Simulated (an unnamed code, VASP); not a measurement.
# How long does HSE06 take for SrZrO3?

The system is a periodic cell of composition SrZrO3. A run at the HSE06 level (40 atoms, 1×1×1 k mesh) needed 61 s in the unnamed code, on 7 threads of an Arm Neoverse V2.

Cell: 40 atoms, space group Pm-3m, edges of 8.260 Å, angles of 90°, 14.09 Å³ per atom. Single points with forces, populations and analysis of states, computed with the unnamed code. Settings: no spin polarisation.

| Method | Basis | k mesh | Gap (eV) | Wall time | Hardware | Notes |
| --- | --- | --- | --- | --- | --- | --- |
| PBEsol | PAW, 420 eV | 1×1×1 shifted | 4.15 | 2.1 s | 1 × NVIDIA GB200 + 8 threads, Arm Neoverse V2 | symmetry off; also stress |
| r²SCAN | PAW, 500 eV | 1×1×1 shifted | 4.78 | 3.6 s | 1 × NVIDIA GB200 + 8 threads, Arm Neoverse V2 | symmetry off |
| HSE06 | PAW, 420 eV | 1×1×1 | 4.73 | 61 s | 7 threads, Arm Neoverse V2 |  |
| HSE06 | PAW, 420 eV | 1×1×1 shifted | 5.81 | 9.8 s | 1 × NVIDIA GB200 + 8 threads, Arm Neoverse V2 | symmetry off |

No ratio to PBEsol is drawn for r²SCAN, HSE06 (CPU) or HSE06 (GPU), since the runs differ in hardware or settings. The gap is 1.66 eV wider with HSE06 (GPU) than with PBEsol.

The cell is the same as above. Single points, run with VASP 6.6.1. Settings: a 1×1×1 k mesh; no spin polarisation.

| Method | Basis | Gap (eV) | Pressure (GPa) | Hardware | Notes |
| --- | --- | --- | --- | --- | --- |
| PBEsol | PAW (O, Sr_sv, Zr_sv), 520 eV | 3.10 | 2.0 | 1 MPI rank, Intel Xeon Platinum 8375C (Ice Lake) |  |
| r²SCAN | PAW (O, Sr_sv, Zr_sv), 660 eV | 3.73 | 3.9 | 1 MPI rank, AMD EPYC 7R13 (Zen 3) |  |
| HSE06 | PAW (O, Sr_sv, Zr_sv), 520 eV | 4.75 | 2.5 | 1 × NVIDIA H100 + 1 MPI rank, AMD EPYC 7R13 (Zen 3) | PRECFOCK = Fast |

From PBEsol to HSE06 the gap goes from 3.10 to 4.75 eV.

The HSE06 (unnamed code, CPU) run was launched with `dft run in.yaml --threads 7 --pin off --max-ram 13300MiB --runs-dir r --events-out ev --progress --plain`.

Each time is the wall time of a single run on a shared host, where other jobs can slow it. Other jobs may have used the GPU too. The unnamed code was a development build of December 2026, and later builds may differ in speed. Gaps are read on the k mesh, which can miss the band edges. The 1×1×1 mesh is coarse, and a denser one would cost more. The results hold for the settings shown, and need not be converged.
